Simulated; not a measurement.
# How long does r²SCAN take for Ga63SiO96?

The system is a supercell of composition Ga63SiO96 with a charge of +2 per cell. A run at the r²SCAN level (160 atoms, 1×1×1 shifted k mesh) needed 14 s, on one NVIDIA GB200 GPU and 8 threads of an Arm Neoverse V2.

Cell: 160 atoms, edges of 12.277, 12.189 and 11.621 Å, angles of 90°, 103.7° and 90°, 10.56 Å³ per atom. Single point with forces, populations and analysis of states, run with an electronic-structure code. Settings: plane waves to 500 eV with PAW; a 1×1×1 shifted k mesh; spin-polarised; symmetry off. r²SCAN took 14 s on one NVIDIA GB200 GPU and 8 threads of an Arm Neoverse V2. Result: gap 0.01 eV, largest force 0.128 eV/Å, net moment 0.99 μB.

Starting cell: 160 atoms, edges of 12.277, 12.189 and 11.621 Å, angles of 90°, 103.7° and 90°, 10.56 Å³ per atom. Its atoms' positions may differ from those above. Relaxation of the atoms, run with an electronic-structure code. Further output: populations. Settings: plane waves to 420 eV with PAW; a 1×1×1 shifted k mesh; spin-polarised; symmetry off. PBEsol took 15 s on one NVIDIA GB200 GPU and 8 threads of an Arm Neoverse V2. Result: gap 0.02 eV, net moment 0.91 μB.

The r²SCAN run was launched with `dft run in.yaml --threads 8 --pin off --max-ram 118750MiB --runs-dir r --events-out ev --progress --plain --backend cuda --devices 0, --max-vram 170GiB`.

Each time is the wall time of a single run on a shared host, where other jobs can slow it. Other jobs may have used the GPU too. The program was a development build of December 2026, and later builds may differ in speed. With spin, its times can include a search for a lower state. Gaps lie between the cell's highest filled and lowest empty level on the k mesh. The results hold for the settings shown, and need not be converged.
